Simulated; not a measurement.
# Timings for GaBSi2H4: r²SCAN and PBE0

GaBSi2H4 (SMILES [BH]1[SiH]=[SiH][GaH]1) has 8 atoms, and is taken here as neutral and with spin multiplicity 3, which need not be its ground state. A run at the PBE0/def2-TZVPD level (213 basis functions) needed 41 s, on 1 thread of an Intel Xeon 6975P-C (Granite Rapids). Every run below took under a minute.

Neighbour distances include: Ga–Si 2.43 Å, Ga–B 2.09 Å, Si–Si 2.22 Å, B–Si 1.94 Å. Single point, computed with an electronic-structure code. Settings: def2-TZVPD (213 functions); unrestricted. PBE0 took 41 s on 1 thread of an Intel Xeon 6975P-C (Granite Rapids). Result: energy −2530.44653 hartree.

Another geometry was used too. Neighbour distances include: Ga–Si 2.38 Å, Ga–B 2.06 Å, Si–Si 2.22 Å, B–Si 1.93 Å. Single point, run with an electronic-structure code. Settings: def2-SVP (102 functions); unrestricted; no search from other starts. r²SCAN-D4 took 5.1 s on 1 thread of an Intel Xeon 6975P-C (Granite Rapids). Result: energy −2530.42307 hartree.

The PBE0/def2-TZVPD run was launched with `dft run input.yaml --threads 1 --pin off --max-ram 2610MiB --events-out events.jsonl --progress --plain --runs-dir runs`.

Each time is the wall time of a single run on a host shared with other jobs, which makes it rough. The program was a development build of December 2026, and later builds may differ in speed. Unless noted, its times include a search for a lower state from other starts. Results belong to these settings; their convergence is not shown here.
